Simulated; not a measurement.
How long does CCSD(T) take for LiS?

LiS has 2 atoms, and is taken here with a charge of +1 and with spin multiplicity 5, which need not be its ground state. A run at the CCSD(T)/def2-QZVPP level (105 basis functions) needed 3.2 s, on 4 threads of an Arm Neoverse V1.

Neighbour distances: Li–S 2.45 Å. Single points, computed with an electronic-structure code.

Method         Basis                       Energy (hartree)  Correlation energy (hartree)  Wall time  Hardware                    Notes
PBE            cc-pVDZ (32 functions)      −404.96283        –                             2.5 s      1 thread, Arm Neoverse V1   unrestricted
B97M-V         cc-pVDZ (32 functions)      −405.07614        –                             3.5 s      1 thread, Arm Neoverse V1   unrestricted
r²SCAN         cc-pVDZ (32 functions)      −405.12485        –                             4.9 s      1 thread, Arm Neoverse V1   unrestricted
HF             cc-pVDZ (32 functions)      −404.53268        –                             0.21 s     1 thread, Arm Neoverse V1   unrestricted
B3LYP          cc-pVDZ (32 functions)      −405.18033        –                             0.99 s     1 thread, Arm Neoverse V1   unrestricted
PBE0           cc-pVDZ (32 functions)      −405.00367        –                             1.1 s      1 thread, Arm Neoverse V1   unrestricted
ωB97M-V        cc-pVDZ (32 functions)      −405.12810        –                             4.1 s      1 thread, Arm Neoverse V1   unrestricted
B2PLYP         cc-pVDZ (32 functions)      −405.01732        –                             1.5 s      1 thread, Arm Neoverse V1   6 frozen orbitals; unrestricted
RPA@PBE        cc-pVDZ (32 functions)      −404.68817        −0.16002                      4.1 s      1 thread, Arm Neoverse V1   6 frozen orbitals; unrestricted
MRCISD+Q(4,7)  cc-pVDZ (32 functions)      −404.62822        –                             1.7 s      1 thread, Arm Neoverse V1   frozen core; restricted open-shell
CCSD(T)        cc-pVDZ (32 functions)      −404.62591        −0.09323                      0.69 s     1 thread, Arm Neoverse V1   6 frozen orbitals; unrestricted
CCSD(T)        def2-QZVPP (105 functions)  −404.67682        −0.12658                      3.2 s      4 threads, Arm Neoverse V1  6 frozen orbitals; unrestricted
CCSDT          def2-SVP (27 functions)     −404.48896        −0.09545                      1.4 s      1 thread, Arm Neoverse V1   5 frozen orbitals; unrestricted
CCSDT(Q)       cc-pVDZ (32 functions)      −404.62629        −0.09361                      2.6 s      1 thread, Arm Neoverse V1   6 frozen orbitals; unrestricted
full CI        cc-pVDZ (32 functions)      −404.62628        –                             23 s       1 thread, Arm Neoverse V1   6 frozen orbitals; restricted open-shell

No ratio to PBE/cc-pVDZ is drawn for the higher levels, because of different hardware or settings or searches for a lower state. CCSDT(Q)/cc-pVDZ lies 0.38 millihartree below CCSD(T)/cc-pVDZ.

The CCSD(T)/def2-QZVPP run was launched with:
    dft run in.yaml --threads 4 --pin off --events-out ev --progress --plain --max-ram 9574MiB

Times are wall-clock times, each measured once on a host shared with other jobs, which makes it rough. The program was a development build of December 2026, and later builds may differ in speed. Unless noted, its times include a search for a lower state from other starts. Results belong to these settings; their convergence is not shown here.
